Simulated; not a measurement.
# How long does CCSD(T) take for CH3FMgN?

CH3FMgN (SMILES C=[NH+][Mg][F]) has 7 atoms, and is taken here with a charge of +1 and with spin multiplicity 1. A run at the CCSD(T)/def2-TZVP level (143 basis functions) took 48 s, on 1 thread of an Arm Neoverse V2. Every run below took under a minute.

Neighbour distances include: Mg–F 1.74 Å, Mg–N 2.06 Å, C–N 1.28 Å, N–H 1.03 Å. Single points, computed with an electronic-structure code. Hardware for each run: 1 thread of an Arm Neoverse V2.

| Method | Basis | Energy (hartree) | Correlation energy (hartree) | HOMO–LUMO gap (eV) | Wall time | Notes |
| --- | --- | --- | --- | --- | --- | --- |
| PBE0 | def2-TZVPD (176 functions) | −394.16955 | – | 6.46 | 5.4 s | also forces |
| CCSD(T) | def2-TZVP (143 functions) | −393.88177 | −0.83983 | – | 48 s | 4 frozen orbitals |

No ratio is drawn from the two times, since the runs differ in settings.

Another geometry was used too. Neighbour distances include: Mg–F 1.70 Å, Mg–N 2.05 Å, C–N 1.26 Å, N–H 1.03 Å. Single point, computed with an electronic-structure code. Settings: def2-SVP (75 functions); no search from other starts. r²SCAN-D4 took 1.5 s on 1 thread of an Arm Neoverse V2. Result: energy −394.04794 hartree.

The CCSD(T)/def2-TZVP run was launched with `dft run input.yaml --threads 1 --pin off --max-ram 2610MiB --events-out events.jsonl --progress --plain --runs-dir runs`.

Each time is the wall time of a single run on a shared host, where other jobs can slow it. The program was a development build of December 2026, and later builds may differ in speed. Unless noted, its times include a search for a lower state from other starts. The results hold for the settings shown, and need not be converged.
